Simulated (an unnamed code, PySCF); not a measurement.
# C7H4FN at 6 levels of theory: results, times and hardware

C7H4FN (SMILES N#Cc1ccccc1F) has 13 atoms, and is taken here as neutral and with spin multiplicity 1. A run at the MP2/def2-TZVPP level (335 basis functions) finished in 4.5 s in the unnamed code, on 4 threads of an AMD EPYC 9R45 (Zen 5).

Neighbour distances: C–F 1.33 Å, C–N 1.16 Å, C–C 1.39 to 1.43 Å, C–H 1.09 Å. Single points, run with the unnamed code. Hardware for each run: 4 threads of an AMD EPYC 9R45 (Zen 5).
- PBE0 (def2-SVPD, 215 functions; also forces): 2.4 s; energy −422.95625 hartree, HOMO–LUMO gap 6.00 eV, dipole 5.42 D
- MP2 (def2-TZVPP, 335 functions; 9 frozen orbitals): 4.5 s; energy −422.94990 hartree, correlation energy −1.51034 hartree
- CCSD(T) (def2-SVP, 146 functions; 9 frozen orbitals): 12 s; energy −422.27212 hartree, correlation energy −1.31437 hartree

No ratio to PBE0/def2-SVPD is drawn for MP2/def2-TZVPP or CCSD(T)/def2-SVP, since the runs differ in settings.

Another geometry was used too. Neighbour distances: C–F 1.33 Å, C–N 1.15 Å, C–C 1.38 to 1.42 Å, C–H 1.08 Å. NMR calculations, computed with PySCF 2.14.0 (with in-house routines). Settings: pcSseg-2 (380 functions); density fitting. Each one ran with 1 thread of an Arm Neoverse V1.
- KT3: mean C shielding 57.5 ppm, mean H shielding 24.27 ppm, HOMO–LUMO gap 4.24 eV
- ωB97X-D: mean C shielding 47.7 ppm, mean H shielding 23.94 ppm, HOMO–LUMO gap 9.51 eV

Another geometry was used too. Neighbour distances: C–F 1.34 Å, C–N 1.15 Å, C–C 1.38 to 1.41 Å, C–H 1.08 Å. Single point, run with the unnamed code. Settings: def2-SVP (146 functions); no search from other starts. r²SCAN-D4 took 5.4 s on 2 threads of an Intel Xeon at 2.5 GHz (Skylake/Cascade Lake). Result: energy −423.18214 hartree, HOMO–LUMO gap 4.55 eV.

The MP2/def2-TZVPP run was launched with `dft run input.yaml --threads 4 --pin off --max-ram 7830MiB --events-out events.jsonl --progress --plain --runs-dir runs`.

Each time is the wall time of a single run on a host shared with other jobs, which makes it rough. The unnamed code was a development build of December 2026, and later builds may differ in speed. Unless noted, its times include a search for a lower state from other starts. The results hold for the settings shown, and need not be converged.
